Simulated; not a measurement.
# LiRh2Al: results and run times by method

The system is a crystal of composition LiRh2Al. A relaxation of cell and atoms at the r²SCAN level (4 atoms, 14×14×14 k mesh) finished in 61 s, on 1 thread of an Arm Neoverse V2.

Starting cell: 4 atoms, space group Fm-3m, edges of 4.188 Å, angles of 60°, 12.98 Å³ per atom. Relaxations of cell and atoms, run with an electronic-structure code. Settings: a 14×14×14 k mesh; no spin polarisation.

| Method | Basis | Relaxed volume (Å³/atom) | Gap (eV) | Wall time | Hardware |
| --- | --- | --- | --- | --- | --- |
| PBE | PAW, 420 eV | 12.97 | none | 21 s | 1 thread, Arm Neoverse V1 |
| r²SCAN | PAW, 500 eV | 12.65 | none | 61 s | 1 thread, Arm Neoverse V2 |

No cost ratio is given, since the runs differ in hardware and settings.

The r²SCAN run was launched with `dft run input.yaml --threads 1 --pin off --max-ram 2560MiB --backend cpu --events-out ev --progress --plain --runs-dir out`.

Each time is the wall time of a single run on a host shared with other jobs, which makes it rough. The times of the program are those of a development build of December 2026. The results hold for the settings shown, and need not be converged.
